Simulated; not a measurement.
# SnSiH2Br: results and run times by method

SnSiH2Br (SMILES [SiH]=[SnH][Br]) has 5 atoms, and is taken here as neutral and with spin multiplicity 2. A run at the r²SCAN-D4/def2-SVP level (86 basis functions) needed 16 s, on 1 thread of an Intel Xeon at 2.5 GHz (Skylake/Cascade Lake). Every run below took under a minute.

Neighbour distances: Sn–Br 2.58 Å, Sn–Si 2.69 Å, Sn–H 1.92 Å, Si–H 1.49 Å. Single points, run with an electronic-structure code. Settings: unrestricted. Each run used 1 thread of an Intel Xeon at 2.5 GHz (Skylake/Cascade Lake).

| Method | Basis | Energy (hartree) | Wall time | Notes |
| --- | --- | --- | --- | --- |
| r²SCAN-D4 | def2-SVP (86 functions) | −3078.73663 | 16 s | no search from other starts; core potential |
| HF | STO-3G (56 functions) | −8794.64416 | 26 s |  |

No ratio is drawn from the two times, since the runs differ in settings.

The r²SCAN-D4/def2-SVP run was launched with `dft run input.yaml --threads 1 --pin off --max-ram 2610MiB --events-out events.jsonl --progress --plain --runs-dir runs`.

Each time is the wall time of a single run on a shared host, where other jobs can slow it. The program was a development build of December 2026, and later builds may differ in speed. Unless noted, its times include a search for a lower state from other starts. The results hold for the settings shown, and need not be converged.
